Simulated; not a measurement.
# How long does RPA@PBE take for C10H5F3O3W?

C10H5F3O3W has 22 atoms, and is taken here as neutral and with spin multiplicity 3, which need not be its ground state. A run at the RPA@PBE/def2-TZVP level (566 basis functions) finished in 18 s, on one NVIDIA H100 GPU and 2 threads of an AMD EPYC 7R13 (Zen 3), building on an earlier run. Every run below took under a minute.

Neighbour distances include: W–C 1.99 to 2.75 Å, C–F 1.36 Å, C–O 1.16 to 1.17 Å, C–C 1.41 to 1.50 Å. Single points, computed with an electronic-structure code. Settings: def2-TZVP (566 functions); unrestricted; no search from other starts; core potential; started from an earlier run. Each one ran with one NVIDIA H100 GPU and 2 threads of an AMD EPYC 7R13 (Zen 3).

| Method | Energy (hartree) | Correlation energy (hartree) | Wall time | Notes |
| --- | --- | --- | --- | --- |
| PBE-D4 | −975.89199 | – | 9.5 s | density fitting |
| r²SCAN-D4 | −976.40478 | – | 11 s | density fitting |
| LC-ωPBE | −976.18051 | – | 12 s | density fitting |
| PBE0-D4 | −975.82343 | – | 10 s | density fitting |
| r²SCAN0-D4 | −976.19775 | – | 12 s | density fitting |
| PBE-QIDH | −975.54012 | – | 12 s | 16 frozen orbitals; density fitting |
| MP2 | −974.66543 | −3.41317 | 12 s | 16 frozen orbitals |
| RPA@PBE | −976.09916 | −5.07251 | 18 s | 16 frozen orbitals |

No ratio to PBE-D4 is drawn for the higher levels, because of different settings or a start from an earlier run. A busy host probably lengthened several of these runs.

The RPA@PBE run was launched with `dft run in.yaml --threads 2 --pin off --events-out ev --progress --plain --max-ram 22528MiB --backend cuda --devices 0, --max-vram 18GiB`.

Each time is the wall time of a single run on a host shared with other jobs, which makes it rough. Other jobs may have used the GPU too. The times of the program are those of a development build of December 2026. Results belong to these settings; their convergence is not shown here.
